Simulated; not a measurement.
The cost of calculations on B32N31

The system is a supercell of composition B32N31 with a charge of +2 per cell. A run at the HSE06 level (63 atoms, 1×1×1 shifted k mesh) needed 18 s, on one NVIDIA H100 GPU and 2 threads of an AMD EPYC 7R13 (Zen 3).

Cell: 63 atoms, edges of 7.212 Å, angles of 90°, 5.95 Å³ per atom. Single points with forces, populations and analysis of states, run with an electronic-structure code. Settings: a 1×1×1 shifted k mesh; spin-polarised; symmetry off. Each run used one NVIDIA H100 GPU and 2 threads of an AMD EPYC 7R13 (Zen 3).

Method  Basis        Gap (eV)  Largest force (eV/Å)  Net moment (μB)  Wall time
LDA     PAW, 420 eV  0.49      0.140                 1.00             11 s
PBE     PAW, 420 eV  0.87      0.051                 1.00             11 s
r²SCAN  PAW, 500 eV  1.28      0.109                 1.00             13 s
HSE06   PAW, 420 eV  1.78      0.184                 1.00             18 s

No ratio to PBE is drawn for r²SCAN or HSE06, because of different settings or searches for a lower state. From PBE to HSE06 the gap goes from 0.87 to 1.78 eV.

Starting cell: 63 atoms, edges of 7.212 Å, angles of 90°, 5.95 Å³ per atom. Its atoms' positions may differ from those above. Relaxation of the atoms, run with an electronic-structure code. Further output: populations and analysis of states. Settings: plane waves to 420 eV with PAW; a 1×1×1 shifted k mesh; spin-polarised; symmetry off. HSE06 took 10 s on one NVIDIA GB200 GPU and 8 threads of an Arm Neoverse V2. Result: gap 1.77 eV, net moment 1.00 μB.

The HSE06 (single point) run was launched with:
    dft run in.yaml --threads 2 --pin off --max-ram 20900MiB --runs-dir r --events-out ev --progress --plain --backend cuda --devices 0, --max-vram 18GiB

Times are wall-clock times, each measured once on a shared host, where other jobs can slow it. Other jobs may have used the GPU too. The times of the program are those of a development build of December 2026. With spin, its times can include a search for a lower state. Gaps lie between the cell's highest filled and lowest empty level on the k mesh. The 1×1×1 mesh is coarse, and a denser one would cost more. Results belong to these settings; their convergence is not shown here.
